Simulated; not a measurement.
# Ga10PO18 at 3 levels of theory: results, times and hardware

The system is a supercell of composition Ga10PO18 with a charge of +1 per cell. A run at the HSE06 level (29 atoms, 1×1×1 shifted k mesh) finished in 29 s, on 8 threads of an AMD EPYC 9R45 (Zen 5), building on an earlier run. Every run below took under a minute.

Cell: 29 atoms, edges of 9.250, 5.877 and 6.416 Å, angles of 103.3°, 103.9° and 90°, 11.34 Å³ per atom. Single points with forces, computed with an electronic-structure code. Settings: a 1×1×1 shifted k mesh; no spin polarisation. Hardware for each run: 8 threads of an AMD EPYC 9R45 (Zen 5).

| Method | Basis | Gap (eV) | Largest force (eV/Å) | Wall time | Notes |
| --- | --- | --- | --- | --- | --- |
| PBE | PAW (an earlier set), 550 eV | 0.05 | 0.012 | 2.8 s |  |
| r²SCAN | PAW (an earlier set), 500 eV | 0.05 | 0.468 | 3.5 s |  |
| HSE06 | PAW (an earlier set), 420 eV | 0.60 | 0.695 | 29 s | started from an earlier run; also populations and analysis of states |

No ratio to PBE is drawn for r²SCAN or HSE06, since the runs differ in settings. At one k point in this cell, the results of HSE06 may be off.

The HSE06 run was launched with `dft run input.yaml --threads 8 --pin off --max-ram 18841MiB --backend cpu --events-out ev --progress --plain --runs-dir out`.

Each time is the wall time of a single run on a host shared with other jobs, which makes it rough. The times of the program are those of a development build of December 2026. Gaps lie between the cell's highest filled and lowest empty level on the k mesh. The 1×1×1 mesh is coarse, and a denser one would cost more. Results belong to these settings; their convergence is not shown here.
